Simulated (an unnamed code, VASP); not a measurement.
# PbTeBr6: results and run times by method

The system is a periodic cell of composition PbTeBr6. A relaxation of cell and atoms at the r²SCAN+rVV10 level (8 atoms, 4×4×4 k mesh) took 82 s in the unnamed code, on 4 threads of an Arm Neoverse V2.

Starting cell: 8 atoms, edges of 6.899, 6.899 and 7.561 Å, angles of 62.8°, 90° and 60.1°, 33.13 Å³ per atom. Relaxation of cell and atoms, computed with the unnamed code. Settings: plane waves to 500 eV with PAW; a 4×4×4 k mesh; no spin polarisation. r²SCAN+rVV10 took 82 s on 4 threads of an Arm Neoverse V2. Result: relaxed volume 33.21 Å³/atom, gap 1.55 eV.

The cell is the same as at the start above. Single point with forces and stress, run with VASP 6.6.1. Settings: plane waves to 500 eV with PAW (Br, Pb_d, Te); a 4×4×4 k mesh; no spin polarisation; PBEsol with 1 MPI rank on an AMD EPYC (Zen 5). Result: gap 1.29 eV, pressure 0.0 GPa.

The r²SCAN+rVV10 run was launched with `dft run input.yaml --threads 4 --pin off --max-ram 4608MiB --backend cpu --events-out ev --progress --plain --runs-dir out`.

Times are wall-clock times, each measured once on a host shared with other jobs, which makes it rough. The times of the unnamed code are those of a development build of December 2026. Gaps are read on the k mesh, which can miss the band edges. Results belong to these settings; their convergence is not shown here.
